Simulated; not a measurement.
The cost of calculations on Zn4H14O4

Zn4H14O4 has 22 atoms, and is taken here as neutral and with spin multiplicity 3, which need not be its ground state. A run at the PBE0-D4/def2-TZVP level (400 basis functions) took 19 s, on one NVIDIA H100 GPU and 2 threads of an AMD EPYC 7R13 (Zen 3). Every run below took under five minutes.

Neighbour distances include: Zn–Zn 2.70 to 2.72 Å, Zn–O 1.96 to 2.14 Å, Zn–H 1.54 to 1.84 Å, O–H 0.97 to 0.99 Å. No bond of normal length joins Zn4H12O4 and H2, which come within 2.12 Å. Single points, computed with an electronic-structure code. Settings: def2-TZVP (400 functions); unrestricted; no search from other starts. Each run used one NVIDIA H100 GPU and 2 threads of an AMD EPYC 7R13 (Zen 3).

Method   Energy (hartree)  Wall time  Notes
PBE-D4   −7425.49054       11 s       started from an earlier run
PBE0-D4  −7425.54731       19 s

No cost ratio is given, since the runs differ in settings.

Another geometry was used too. Neighbour distances: Zn–Zn 3.03 Å, Zn–O 2.19 to 2.32 Å, Zn–H 1.72 to 1.90 Å, O–H 1.08 to 1.11 Å. No bond of normal length joins Zn4H10O3, H2O, H and H, which come within 0.87 Å. The geometry need not be a minimum. Single point with forces, run with an electronic-structure code. Settings: def2-SVPD (340 functions); unrestricted. B97M-V took 74 s on one NVIDIA H100 GPU and 2 threads of an AMD EPYC 7R13 (Zen 3). Result: energy −7423.95874 hartree, dipole 1.76 D.

The PBE0-D4/def2-TZVP run was launched with:
    dft run in.yaml --threads 2 --pin off --events-out ev --progress --plain --max-ram 32768MiB --backend cuda --devices 0, --max-vram 18GiB

Times are wall-clock times, each measured once on a host shared with other jobs, which makes it rough. Other jobs may have used the GPU too. The program was a development build of December 2026, and later builds may differ in speed. Unless noted, its times include a search for a lower state from other starts. The results hold for the settings shown, and need not be converged.
